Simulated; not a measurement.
# CH3HfNO4 at 3 levels of theory: results, times and hardware

CH3HfNO4 (SMILES O=C=[N][Hf]([OH])([OH])[OH]) has 10 atoms, and is taken here as neutral and with spin multiplicity 3, which need not be its ground state. A run at the CCSD(T)/def2-SVP level (131 basis functions) finished in 4.7 min, on 2 threads of an Arm Neoverse V2.

Neighbour distances include: Hf–O 1.92 Å, Hf–N 2.09 Å, C–O 1.22 Å, C–N 1.30 Å. Single points, computed with an electronic-structure code. Settings: unrestricted; core potential. Hardware for each run: 2 threads of an Arm Neoverse V2.
- MP2 (def2-TZVPP, 284 functions; 6 frozen orbitals): 36 s; energy −442.90558 hartree, correlation energy −1.55939 hartree
- CCSD(T) (def2-SVP, 131 functions; 6 frozen orbitals): 4.7 min; energy −442.10361 hartree, correlation energy −1.26301 hartree

No cost ratio is given, since the runs differ in settings.

Another geometry was used too. Neighbour distances include: Hf–O 1.92 Å, Hf–N 2.06 Å, C–O 1.17 Å, C–N 1.20 Å. Single point, computed with an electronic-structure code. Settings: def2-TZVPD (304 functions); unrestricted; core potential. ωB97X-V took 65 s on one NVIDIA H100 GPU and 2 threads of an AMD EPYC 7R13 (Zen 3). Result: energy −443.64128 hartree.

The CCSD(T)/def2-SVP run was launched with `dft run input.yaml --threads 2 --pin off --max-ram 6090MiB --events-out events.jsonl --progress --plain --runs-dir runs`.

Times are wall-clock times, each measured once on a shared host, where other jobs can slow it. Other jobs may have used the GPU too. The times of the program are those of a development build of December 2026. Unless noted, its times include a search for a lower state from other starts. The results hold for the settings shown, and need not be converged.
